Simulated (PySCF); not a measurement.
The cost of calculations on C7H12Si

C7H12Si (SMILES CC(C)C1=C[SiH2]C=C1) has 20 atoms, and is taken here as neutral and with spin multiplicity 1. An NMR calculation at the B3LYP/pcSseg-1 level (203 basis functions) needed 61 s in PySCF, on 1 thread of an Arm Neoverse N1.

Neighbour distances: Si–C 1.87 Å, C–C 1.35 to 1.53 Å, Si–H 1.50 Å, C–H 1.09 to 1.10 Å. NMR calculations, run with PySCF 2.14.0 (with in-house routines). Settings: pcSseg-1 (203 functions); density fitting. Each run used 1 thread of an Arm Neoverse N1.

Method  Mean C shielding (ppm)  Mean H shielding (ppm)  HOMO–LUMO gap (eV)  Wall time  Notes
B3LYP   81.5                    28.27                   4.85                61 s
PBE0    87.1                    28.03                   5.26                60 s       continuum solvent, acetonitrile

No cost ratio is given, since the runs differ in settings.

Times are wall-clock times, each measured once on a host shared with other jobs, which makes it rough. Results belong to these settings; their convergence is not shown here.
